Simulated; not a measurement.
Timings for C3H4BBrN2: HF and r²SCAN

C3H4BBrN2 (SMILES Bc1nc[nH]c1Br) has 11 atoms, and is taken here as neutral and with spin multiplicity 1. A run at the r²SCAN-D4/def2-SVP level (136 basis functions) finished in 3.9 s, on 2 threads of an Arm Neoverse V2. Every run below took under ten seconds.

Neighbour distances include: C–Br 1.87 Å, C–N 1.29 to 1.38 Å, C–C 1.39 Å, B–C 1.53 Å. Single points, computed with an electronic-structure code. Each run used 2 threads of an Arm Neoverse V2.

Method     Basis                     Energy (hartree)  HOMO–LUMO gap (eV)  Wall time  Notes
r²SCAN-D4  def2-SVP (136 functions)  −2824.56299       3.97                3.9 s      no search from other starts
HF         STO-3G (52 functions)     −2791.03719       –                   0.32 s

No cost ratio is given, since the runs differ in settings.

The r²SCAN-D4/def2-SVP run was launched with:
    dft run input.yaml --threads 2 --pin off --max-ram 5220MiB --events-out events.jsonl --progress --plain --runs-dir runs

Each time is the wall time of a single run on a shared host, where other jobs can slow it. The program was a development build of December 2026, and later builds may differ in speed. Unless noted, its times include a search for a lower state from other starts. The results hold for the settings shown, and need not be converged.
